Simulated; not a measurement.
# Timings for V5: PBE, PBE0 and more

V5 has 5 atoms, and is taken here as neutral and with spin multiplicity 2. A run at the PBE0-D4/def2-TZVP level (225 basis functions) took 87 s, on 4 threads of an Intel Xeon Platinum 8259CL (Cascade Lake), building on an earlier run. Every run below took under five minutes.

Neighbour distances: V–V 1.71 to 3.71 Å. Single points, run with an electronic-structure code. Settings: def2-TZVP (225 functions); unrestricted; no search from other starts; started from an earlier run. Each run used 4 threads of an Intel Xeon Platinum 8259CL (Cascade Lake).
- PBE-D4 (also forces): 19 s; energy −4718.76974 hartree, dipole 0.77 D
- r²SCAN-D4: 92 s; energy −4719.64751 hartree
- PBE0-D4: 87 s; energy −4718.63388 hartree

No ratio to PBE-D4 is drawn for r²SCAN-D4 or PBE0-D4, since the runs differ in settings. ⟨S²⟩ of the unrestricted determinant reaches 4.66, against 0.75 for a pure spin state.

The PBE0-D4 run was launched with `dft run in.yaml --threads 4 --pin off --events-out ev --progress --plain --max-ram 8704MiB`.

Each time is the wall time of a single run on a shared host, where other jobs can slow it. The program was a development build of December 2026, and later builds may differ in speed. Results belong to these settings; their convergence is not shown here.
